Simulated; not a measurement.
# How long does CCSD(T) take for CH7GeNSi?

CH7GeNSi (SMILES [GeH3][SiH]1CN1) has 11 atoms, and is taken here as neutral and with spin multiplicity 1. A run at the CCSD(T)/def2-TZVPP level (250 basis functions) needed 3.0 min, on 4 threads of an Arm Neoverse V1. Every run below took under five minutes.

Neighbour distances include: Ge–Si 2.36 Å, Si–N 1.74 Å, Si–C 1.84 Å, C–N 1.49 Å. Single points, run with an electronic-structure code. Each one ran with 4 threads of an Arm Neoverse V1.

| Method | Basis | Energy (hartree) | Correlation energy (hartree) | HOMO–LUMO gap (eV) | Dipole (D) | Wall time | Notes |
| --- | --- | --- | --- | --- | --- | --- | --- |
| PBE-D4 | def2-TZVPP (250 functions) | −2462.99333 | – | 4.22 | 1.04 | 2.8 s | also forces |
| r²SCAN-D4 | def2-TZVPP (250 functions) | −2463.48723 | – | 4.65 | 1.08 | 5.5 s | also forces |
| PBE0-D4 | def2-TZVPP (250 functions) | −2463.08547 | – | 6.24 | – | 3.6 s |  |
| ωB97M-V | def2-TZVPP (250 functions) | −2463.38410 | – | 10.20 | 1.14 | 13 s | also forces |
| ωB97X-V | def2-TZVPP (250 functions) | −2463.31125 | – | 10.54 | – | 9.0 s |  |
| B2PLYP | def2-TZVPP (250 functions) | −2462.99942 | – | – | – | 6.0 s | 16 frozen orbitals |
| MP2 | def2-QZVPP (483 functions) | −2461.81567 | −1.06357 | – | – | 25 s | 16 frozen orbitals |
| CCSD(T) | def2-TZVPP (250 functions) | −2461.53353 | −0.83729 | – | – | 3.0 min | 16 frozen orbitals |

At the same numerical settings on the same kind of machine, r²SCAN-D4/def2-TZVPP took about 2.0 times as long as PBE-D4/def2-TZVPP, and ωB97M-V/def2-TZVPP about 4.7 times. No ratio to PBE-D4/def2-TZVPP is drawn for the other higher levels, since the runs differ in settings.

The CCSD(T)/def2-TZVPP run was launched with `dft run in.yaml --threads 4 --pin off --events-out ev --progress --plain --max-ram 10444MiB`.

Times are wall-clock times, each measured once on a shared host, where other jobs can slow it. The program was a development build of December 2026, and later builds may differ in speed. Unless noted, its times include a search for a lower state from other starts. Results belong to these settings; their convergence is not shown here.
